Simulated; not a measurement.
# Timings for CH3B2: r²SCAN, CCSD(T) and more

CH3B2 (SMILES [BH+]B=C) has 6 atoms, and is taken here with a charge of +1 and with spin multiplicity 1. A run at the CCSD(T)/def2-TZVPP level (135 basis functions) took 21 s, on 1 thread of an Intel Xeon at 2.5 GHz (Skylake/Cascade Lake). Every run below took under a minute.

Neighbour distances: B–C 1.40 Å, B–B 1.60 Å, C–H 1.09 Å, B–H 1.17 Å. Single points, computed with an electronic-structure code. Each run used 1 thread of an Intel Xeon at 2.5 GHz (Skylake/Cascade Lake).

| Method | Basis | Energy (hartree) | Correlation energy (hartree) | HOMO–LUMO gap (eV) | Wall time | Notes |
| --- | --- | --- | --- | --- | --- | --- |
| PBE0 | def2-TZVPD (138 functions) | −89.06387 | – | 3.09 | 5.7 s | also forces |
| CCSD(T) | def2-TZVPP (135 functions) | −88.96364 | −0.35846 | – | 21 s | 3 frozen orbitals |

No cost ratio is given, since the runs differ in settings.

Another geometry was used too. Neighbour distances: B–C 1.40 Å, B–B 1.54 Å, C–H 1.09 Å, B–H 1.15 Å. Single point, run with an electronic-structure code. Settings: def2-SVP (57 functions); no search from other starts. r²SCAN-D4 took 2.1 s on 1 thread of an Intel Xeon at 2.5 GHz (Skylake/Cascade Lake). Result: energy −89.02443 hartree, HOMO–LUMO gap 1.63 eV.

The CCSD(T)/def2-TZVPP run was launched with `dft run input.yaml --threads 1 --pin off --max-ram 2610MiB --events-out events.jsonl --progress --plain --runs-dir runs`.

Times are wall-clock times, each measured once on a host shared with other jobs, which makes it rough. The program was a development build of December 2026, and later builds may differ in speed. Unless noted, its times include a search for a lower state from other starts. The results hold for the settings shown, and need not be converged.
